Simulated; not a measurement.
How long does HSE06 take for B17N17Cl?

The system is a supercell of composition B17N17Cl with a charge of −1 per cell. A run at the HSE06 level (35 atoms, 1×1×1 shifted k mesh) took 22 s, on one NVIDIA H100 GPU and 2 threads of an AMD EPYC 7R13 (Zen 3), building on an earlier run. Every run below took under a minute.

Cell: 35 atoms, edges of 7.465, 7.465 and 6.495 Å, angles of 90°, 90° and 120°, 8.96 Å³ per atom. Single points with forces, computed with an electronic-structure code. Settings: a 1×1×1 shifted k mesh; no spin polarisation. Each run used one NVIDIA H100 GPU and 2 threads of an AMD EPYC 7R13 (Zen 3).

Method  Basis                         Gap (eV)  Largest force (eV/Å)  Wall time  Notes
PBE     PAW (an earlier set), 550 eV  2.73      0.011                 7.3 s
r²SCAN  PAW (an earlier set), 500 eV  3.18      0.339                 8.3 s
HSE06   PAW (an earlier set), 420 eV  4.09      0.423                 22 s       started from an earlier run; also populations and analysis of states

No ratio to PBE is drawn for r²SCAN or HSE06, since the runs differ in settings.

Times are wall-clock times, each measured once on a shared host, where other jobs can slow it. Other jobs may have used the GPU too. The program was a development build of December 2026, and later builds may differ in speed. Gaps lie between the cell's highest filled and lowest empty level on the k mesh. The 1×1×1 mesh is coarse, and a denser one would cost more. The results hold for the settings shown, and need not be converged.
